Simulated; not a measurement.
# Timings for CH4BF2In: r²SCAN, PBE0 and more

CH4BF2In has 9 atoms, and is taken here as neutral and with spin multiplicity 1. A geometry optimisation at the PBE0-D4/def2-TZVP level (198 basis functions) finished in 32 s, on 4 threads of an Arm Neoverse V2. Every run below took under a minute.

Neighbour distances include: In–C 2.30 Å, In–B 2.58 Å, B–F 1.34 Å, B–C 1.51 Å. Single points, computed with an electronic-structure code. Hardware for each run: 2 threads of an Intel Xeon at 2.5 GHz (Skylake/Cascade Lake).

| Method | Basis | Energy (hartree) | Wall time | Notes |
| --- | --- | --- | --- | --- |
| r²SCAN-D4 | def2-SVP (102 functions) | −455.01248 | 2.8 s | no search from other starts; core potential |
| HF | STO-3G (51 functions) | −5943.15639 | 1.0 s |  |

No ratio is drawn from the two times, since the runs differ in settings.

Neighbour distances at the start include: In–C 2.30 Å, In–B 2.58 Å, B–F 1.34 to 1.35 Å, B–C 1.51 Å. Geometry optimisation, computed with an electronic-structure code. Settings: def2-TZVP (198 functions); core potential. PBE0-D4 took 32 s on 4 threads of an Arm Neoverse V2. Result: energy −455.13446 hartree, dipole 2.29 D.

The PBE0-D4/def2-TZVP run was launched with `dft run in.yaml --threads 4 --pin off --events-out ev --progress --plain --max-ram 10444MiB`.

Times are wall-clock times, each measured once on a shared host, where other jobs can slow it. The program was a development build of December 2026, and later builds may differ in speed. Unless noted, its times include a search for a lower state from other starts. The results hold for the settings shown, and need not be converged.
